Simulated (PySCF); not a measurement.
# How long does PBE0 take for C3H8OSi2?

C3H8OSi2 (SMILES CC#C[SiH2]O[SiH3]) has 14 atoms, and is taken here as neutral and with spin multiplicity 1. A TDDFT calculation at the PBE0/def2-SVPD level (195 basis functions) needed 25 s in PySCF, on 1 thread of an Arm Neoverse V1.

Neighbour distances include: Si–O 1.61 to 1.63 Å, Si–C 1.85 Å, C–C 1.21 to 1.45 Å, Si–H 1.46 Å. TDDFT calculations with polarisability, run with PySCF 2.14.0 (with in-house routines). Settings: density fitting. Each run used 1 thread of an Arm Neoverse V1.

| Method | Basis | Lowest singlet excitation (eV) | HOMO–LUMO gap (eV) | Wall time | Notes |
| --- | --- | --- | --- | --- | --- |
| KT2 | IGLO-II (206 functions) | 5.39 | 5.35 | 26 s | 1 singlet |
| PBE0 | def2-SVPD (195 functions) | 5.79 | 7.43 | 25 s | 6 singlets and 2 triplets |

No cost ratio is given, since the runs differ in settings.

Times are wall-clock times, each measured once on a shared host, where other jobs can slow it. Results belong to these settings; their convergence is not shown here.
